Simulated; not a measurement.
# C6H7Al at 2 levels of theory: results, times and hardware

C6H7Al has 14 atoms, and is taken here as neutral and with spin multiplicity 1. A run at the CCSD(T)/def2-SVP level (137 basis functions) finished in 47 s, on 2 threads of an Intel Xeon at 2.5 GHz (Skylake/Cascade Lake). Every run below took under a minute.

Neighbour distances: Al–C 1.92 to 2.18 Å, C–C 1.22 to 1.34 Å, C–H 1.08 to 1.10 Å. Single points, run with an electronic-structure code. Each run used 2 threads of an Intel Xeon at 2.5 GHz (Skylake/Cascade Lake).
- MP2 (def2-TZVPP, 326 functions; 11 frozen orbitals): 31 s; energy −474.22297 hartree, correlation energy −1.02587 hartree
- CCSD(T) (def2-SVP, 137 functions; 11 frozen orbitals): 47 s; energy −473.78927 hartree, correlation energy −0.93896 hartree

No cost ratio is given, since the runs differ in settings.

The CCSD(T)/def2-SVP run was launched with `dft run input.yaml --threads 2 --pin off --max-ram 5220MiB --events-out events.jsonl --progress --plain --runs-dir runs`.

Times are wall-clock times, each measured once on a host shared with other jobs, which makes it rough. The times of the program are those of a development build of December 2026. Unless noted, its times include a search for a lower state from other starts. The results hold for the settings shown, and need not be converged.
